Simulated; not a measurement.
# Timings for C3Si2: PBE0 and B3LYP

C3Si2 (SMILES [Si]=C=C=C=[Si]) has 5 atoms, and is taken here as neutral and with spin multiplicity 1. A geometry optimisation at the B3LYP/aug-cc-pV(T+d)Z level (248 basis functions) needed 42 s, on 4 threads of an Arm Neoverse N1.

Neighbour distances at the start: Si–C 1.69 Å, C–C 1.29 Å. Geometry optimisations, computed with an electronic-structure code. Settings: aug-cc-pV(T+d)Z (248 functions). Each run used 4 threads of an Arm Neoverse N1.
- B3LYP: 42 s; energy −693.24243 hartree
- PBE0: 39 s; energy −692.80747 hartree

No cost ratio is given, because of possibly different numbers of steps.

The B3LYP run was launched with `dft run input.yaml --threads 4 --pin off --max-ram 6144MiB --backend cpu --events-out ev --progress --plain --runs-dir out`.

Times are wall-clock times, each measured once on a host shared with other jobs, which makes it rough. The times of the program are those of a development build of December 2026. Unless noted, its times include a search for a lower state from other starts. Results belong to these settings; their convergence is not shown here.
